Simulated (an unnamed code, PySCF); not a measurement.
# What LDA and CCSD(T) cost for AlSiH4SOCl

AlSiH4SOCl (SMILES [SiH3][O][Al]([SH])[Cl]) has 9 atoms, and is taken here as neutral and with spin multiplicity 1. A run at the CCSD(T)/def2-TZVPP level (255 basis functions) finished in 33 s in the unnamed code, on 4 threads of an AMD EPYC 9R45 (Zen 5).

Neighbour distances include: Al–Cl 2.08 Å, Al–S 2.16 Å, Si–O 1.63 Å, Al–O 1.67 Å. Single points, computed with the unnamed code. Each run used 4 threads of an AMD EPYC 9R45 (Zen 5).

| Method | Basis | Energy (hartree) | Correlation energy (hartree) | HOMO–LUMO gap (eV) | Dipole (D) | Wall time | Notes |
| --- | --- | --- | --- | --- | --- | --- | --- |
| LDA | def2-TZVPP (255 functions) | −1462.60710 | – | 4.94 | – | 0.60 s |  |
| BLYP-D4 | def2-TZVPP (255 functions) | −1468.23867 | – | 4.99 | – | 0.85 s |  |
| B97M-V | def2-TZVPP (255 functions) | −1467.87064 | – | 5.65 | – | 3.0 s |  |
| r²SCAN-D4 | def2-TZVPP (255 functions) | −1468.10088 | – | 5.80 | 1.44 | 1.8 s | also forces |
| HSE06-D4 | def2-TZVPP (255 functions) | −1467.60729 | – | 6.38 | – | 1.4 s |  |
| PBE0-D4 | def2-TZVPP (255 functions) | −1467.63895 | – | 7.15 | – | 1.4 s |  |
| r²SCAN0-D4 | def2-TZVPP (255 functions) | −1468.07580 | – | 7.58 | – | 2.0 s |  |
| B2PLYP | def2-TZVPP (255 functions) | −1467.70616 | – | – | – | 2.0 s | 21 frozen orbitals |
| MP2 | def2-QZVPP (457 functions) | −1466.30043 | −0.86092 | – | – | 6.0 s | 21 frozen orbitals |
| RPA@PBE | def2-TZVPP (255 functions) | −1466.66138 | −1.33329 | – | – | 1.6 s | 21 frozen orbitals |
| CCSD(T) | def2-TZVPP (255 functions) | −1466.27542 | −0.88037 | – | – | 33 s | 21 frozen orbitals |

On like hardware and at like settings, B2PLYP/def2-TZVPP took about 0.66 times as long as B97M-V/def2-TZVPP, RPA@PBE/def2-TZVPP about 0.52 times and CCSD(T)/def2-TZVPP about 11 times. A ratio under one can come from fewer iterations or a quieter host. No ratio to B97M-V/def2-TZVPP is drawn for MP2/def2-QZVPP, since the runs differ in settings.

Neighbour distances include: Al–Cl 2.08 Å, Al–S 2.16 Å, Si–O 1.63 Å, Al–O 1.67 Å. Single points with forces, computed with PySCF 2.14.0. Hardware for each run: 1 thread of an Intel Xeon at 2.5 GHz (Skylake/Cascade Lake).

| Method | Basis | Energy (hartree) | Correlation energy (hartree) | HOMO–LUMO gap (eV) | Dipole (D) | Notes |
| --- | --- | --- | --- | --- | --- | --- |
| BLYP | 3-21G (69 functions) | −1460.58308 | – | 4.96 | 2.94 |  |
| r²SCAN | cc-pVDZ (106 functions) | −1467.99937 | – | 5.86 | 1.69 |  |
| B3LYP | 6-31G* (94 functions) | −1468.13998 | – | 6.61 | 2.02 |  |
| MP2 | 6-31G* (94 functions) | −1465.77067 | −0.54523 | – | – | 21 frozen orbitals |

The CCSD(T)/def2-TZVPP run was launched with `dft run in.yaml --threads 4 --pin off --events-out ev --progress --plain --max-ram 10444MiB`.

Times are wall-clock times, each measured once on a shared host, where other jobs can slow it. The times of the unnamed code are those of a development build of December 2026. Unless noted, its times include a search for a lower state from other starts. The results hold for the settings shown, and need not be converged.
